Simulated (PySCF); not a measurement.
# The cost of calculations on CH5B3Cl2

CH5B3Cl2 (SMILES BC(B)B(Cl)Cl) has 11 atoms, and is taken here as neutral and with spin multiplicity 1. An NMR calculation at the B3LYP/pcSseg-2 level (300 basis functions) finished in 44 s in PySCF, on 1 thread of an Arm Neoverse V1. Every run below took under a minute.

Neighbour distances: B–Cl 1.75 to 1.76 Å, B–C 1.56 Å, C–H 1.10 Å, B–H 1.20 to 1.21 Å. NMR calculations, run with PySCF 2.14.0 (with in-house routines). Settings: pcSseg-2 (300 functions); density fitting. Each run used 1 thread of an Arm Neoverse V1.
- BP86: 56 s; mean C shielding 63.0 ppm, mean H shielding 23.89 ppm, HOMO–LUMO gap 4.47 eV
- PBE: 55 s; mean C shielding 61.9 ppm, mean H shielding 23.77 ppm, HOMO–LUMO gap 4.42 eV
- B3LYP: 44 s; mean C shielding 70.2 ppm, mean H shielding 24.25 ppm, HOMO–LUMO gap 6.28 eV
- B97-2: 44 s; mean C shielding 80.6 ppm, mean H shielding 24.29 ppm, HOMO–LUMO gap 6.54 eV
- PBE0: 46 s; mean C shielding 75.0 ppm, mean H shielding 23.96 ppm, HOMO–LUMO gap 6.77 eV

At the same numerical settings on the same kind of machine, PBE0 took about 0.83 times as long as PBE. A ratio under one can come from fewer iterations or a quieter host.

Each time is the wall time of a single run on a host shared with other jobs, which makes it rough. The results hold for the settings shown, and need not be converged.
